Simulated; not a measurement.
# C6H5N3 at 2 levels of theory: results, times and hardware

C6H5N3 (SMILES Cc1ncncc1C#N) has 14 atoms, and is taken here as neutral and with spin multiplicity 3, which need not be its ground state. A run at the PBE0/def2-SVPD level (220 basis functions) needed 2.2 min, on 2 threads of an Arm Neoverse V2. Every run below took under five minutes.

Neighbour distances: C–N 1.16 to 1.34 Å, C–C 1.40 to 1.50 Å, C–H 1.10 Å. Single point, computed with an electronic-structure code. Settings: def2-SVPD (220 functions); unrestricted. PBE0 took 2.2 min on 2 threads of an Arm Neoverse V2. Result: energy −395.01055 hartree.

Another geometry was used too. Neighbour distances: C–N 1.15 to 1.32 Å, C–C 1.40 to 1.49 Å, C–H 1.08 to 1.09 Å. Single point, computed with an electronic-structure code. Settings: def2-SVP (151 functions); unrestricted; no search from other starts. r²SCAN-D4 took 11 s on 2 threads of an Arm Neoverse V2. Result: energy −395.23624 hartree.

The PBE0/def2-SVPD run was launched with `dft run input.yaml --threads 2 --pin off --max-ram 5220MiB --events-out events.jsonl --progress --plain --runs-dir runs`.

Each time is the wall time of a single run on a shared host, where other jobs can slow it. The program was a development build of December 2026, and later builds may differ in speed. Unless noted, its times include a search for a lower state from other starts. Results belong to these settings; their convergence is not shown here.
